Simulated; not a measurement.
# TaN at 11 levels of theory: results, times and hardware

TaN has 2 atoms, and is taken here with a charge of +1 and with spin multiplicity 2. A run at the CCSDT(Q)/def2-TZVPP level (87 basis functions) needed 41 s, on one NVIDIA H100 GPU and 2 threads of an AMD EPYC 7R13 (Zen 3). Every run below took under five minutes.

Neighbour distances: Ta–N 1.68 Å. Single points, computed with an electronic-structure code. Settings: core potential.

| Method | Basis | Energy (hartree) | Correlation energy (hartree) | Wall time | Hardware | Notes |
| --- | --- | --- | --- | --- | --- | --- |
| PBE | def2-SVP (46 functions) | −111.27714 | – | 8.5 s | 1 thread, Arm Neoverse V1 | unrestricted |
| r²SCAN | def2-SVP (46 functions) | −111.29559 | – | 11 s | 1 thread, Arm Neoverse V1 | unrestricted; also forces |
| HF | def2-SVP (46 functions) | −110.41292 | – | 5.5 s | 1 thread, Arm Neoverse V1 | unrestricted |
| B3LYP | def2-SVP (46 functions) | −111.31570 | – | 9.5 s | 1 thread, Arm Neoverse V1 | unrestricted |
| BHLYP | def2-SVP (46 functions) | −111.13740 | – | 9.5 s | 1 thread, Arm Neoverse V1 | unrestricted |
| CAM-B3LYP | def2-SVP (46 functions) | −111.21432 | – | 4.8 s | 1 thread, Arm Neoverse V1 | unrestricted |
| B2PLYP | def2-SVP (46 functions) | −111.07779 | – | 20 s | 1 thread, Arm Neoverse V1 | 5 frozen orbitals; unrestricted |
| MP2 | def2-SVP (46 functions) | −110.61927 | −0.20635 | 7.0 s | 1 thread, Arm Neoverse V1 | 5 frozen orbitals; unrestricted |
| RPA@PBE | def2-SVP (46 functions) | −110.79414 | −0.42788 | 14 s | 1 thread, Arm Neoverse V1 | 5 frozen orbitals; unrestricted |
| CCSD(T) | def2-SVP (46 functions) | −110.68892 | −0.30277 | 16 s | 1 thread, Arm Neoverse V1 | 5 frozen orbitals; restricted open-shell; also forces |
| CCSD(T) | def2-TZVPP (87 functions) | −110.81823 | −0.35113 | 63 s | 1 thread, AMD EPYC 7R13 (Zen 3) | 5 frozen orbitals; restricted open-shell; also forces |
| CCSDT(Q) | def2-SVP (46 functions) | −110.69255 | −0.30607 | 50 s | 1 thread, Arm Neoverse V1 | 5 frozen orbitals; unrestricted |
| CCSDT(Q) | def2-TZVPP (87 functions) | −110.82029 | −0.35319 | 41 s | 1 × NVIDIA H100 + 2 threads, AMD EPYC 7R13 (Zen 3) | 5 frozen orbitals; restricted open-shell |

No ratio to PBE/def2-SVP is drawn for the higher levels, because of different hardware or settings or searches for a lower state. Some correlated runs don't start from the lowest Hartree–Fock determinant. ⟨S²⟩ of the unrestricted determinant reaches 2.04, against 0.75 for a pure spin state. CCSDT(Q)/def2-TZVPP lies 2.06 millihartree below CCSD(T)/def2-TZVPP. The T1 diagnostic reaches 0.093, so coupled cluster is less dependable here than usual.

The CCSDT(Q)/def2-TZVPP run was launched with `dft run in.yaml --threads 2 --pin off --events-out ev --progress --plain --max-ram 16896MiB --backend cuda --devices 0, --max-vram 18GiB`.

Times are wall-clock times, each measured once on a host shared with other jobs, which makes it rough. Other jobs may have used the GPU too. The times of the program are those of a development build of December 2026. Unless noted, its times include a search for a lower state from other starts. The results hold for the settings shown, and need not be converged.
